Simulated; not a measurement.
Timings for C3H6ClIn: LDA, CCSD(T) and more

C3H6ClIn (SMILES C=C[CH2][InH][Cl]) has 11 atoms, and is taken here as neutral and with spin multiplicity 1. A run at the CCSD(T)/def2-TZVPP level (269 basis functions) finished in 6.1 min, on 4 threads of an Arm Neoverse V1.

Neighbour distances include: In–Cl 2.36 Å, In–C 2.16 Å, C–C 1.33 to 1.48 Å, In–H 1.71 Å. Single points, run with an electronic-structure code. Settings: core potential. Each one ran with 4 threads of an Arm Neoverse V1.

Method      Basis                       Energy (hartree)  Correlation energy (hartree)  HOMO–LUMO gap (eV)  Dipole (D)  Wall time  Notes
LDA         def2-TZVPP (269 functions)  −765.41374        –                             3.43                –           1.8 s
BLYP-D4     def2-TZVPP (269 functions)  −768.24712        –                             3.44                –           3.3 s
B97M-V      def2-TZVPP (269 functions)  −768.22898        –                             3.71                –           13 s
r²SCAN-D4   def2-TZVPP (269 functions)  −768.30822        –                             3.93                3.12        7.0 s      also forces
HSE06-D4    def2-TZVPP (269 functions)  −768.03049        –                             4.51                –           4.7 s
PBE0-D4     def2-TZVPP (269 functions)  −768.04723        –                             5.26                –           4.5 s
r²SCANh-D4  def2-TZVPP (269 functions)  −768.28830        –                             4.56                –           8.0 s
B2PLYP      def2-TZVPP (269 functions)  −767.88233        –                             –                   –           8.5 s      12 frozen orbitals
MP2         def2-QZVPP (503 functions)  −767.11783        −1.21474                      –                   –           30 s       12 frozen orbitals
RPA@PBE     def2-TZVPP (269 functions)  −767.37398        −1.55360                      –                   –           9.0 s      12 frozen orbitals
CCSD(T)     def2-TZVPP (269 functions)  −766.94018        −1.05650                      –                   –           6.1 min    12 frozen orbitals

At the same numerical settings on the same kind of machine, B2PLYP/def2-TZVPP took about 4.9 times as long as LDA/def2-TZVPP, RPA@PBE/def2-TZVPP about 5.1 times and CCSD(T)/def2-TZVPP about 210 times. No ratio to LDA/def2-TZVPP is drawn for r²SCAN-D4/def2-TZVPP or MP2/def2-QZVPP, since the runs differ in settings.

The CCSD(T)/def2-TZVPP run was launched with:
    dft run in.yaml --threads 4 --pin off --events-out ev --progress --plain --max-ram 10444MiB

Times are wall-clock times, each measured once on a shared host, where other jobs can slow it. The program was a development build of December 2026, and later builds may differ in speed. Unless noted, its times include a search for a lower state from other starts. The results hold for the settings shown, and need not be converged.
